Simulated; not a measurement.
# How long does r²SCAN take for CH7N2OSc?

CH7N2OSc has 12 atoms, and is taken here as neutral and with spin multiplicity 1. A run at the r²SCAN-D4/def2-SVP level (122 basis functions) finished in 2.5 s, on 2 threads of an Arm Neoverse V2. Every run below took under ten seconds.

Neighbour distances include: Sc–O 2.15 Å, Sc–N 2.05 to 2.08 Å, C–O 1.23 Å, Sc–H 1.76 Å. Single points, run with an electronic-structure code. Each one ran with 2 threads of an Arm Neoverse V2.

| Method | Basis | Energy (hartree) | HOMO–LUMO gap (eV) | Wall time | Notes |
| --- | --- | --- | --- | --- | --- |
| r²SCAN-D4 | def2-SVP (122 functions) | −987.34887 | 1.62 | 2.5 s | no search from other starts |
| HF | STO-3G (45 functions) | −975.02068 | – | 0.24 s |  |

No ratio is drawn from the two times, since the runs differ in settings.

The r²SCAN-D4/def2-SVP run was launched with `dft run input.yaml --threads 2 --pin off --max-ram 5220MiB --events-out events.jsonl --progress --plain --runs-dir runs`.

Each time is the wall time of a single run on a host shared with other jobs, which makes it rough. The times of the program are those of a development build of December 2026. Unless noted, its times include a search for a lower state from other starts. The results hold for the settings shown, and need not be converged.
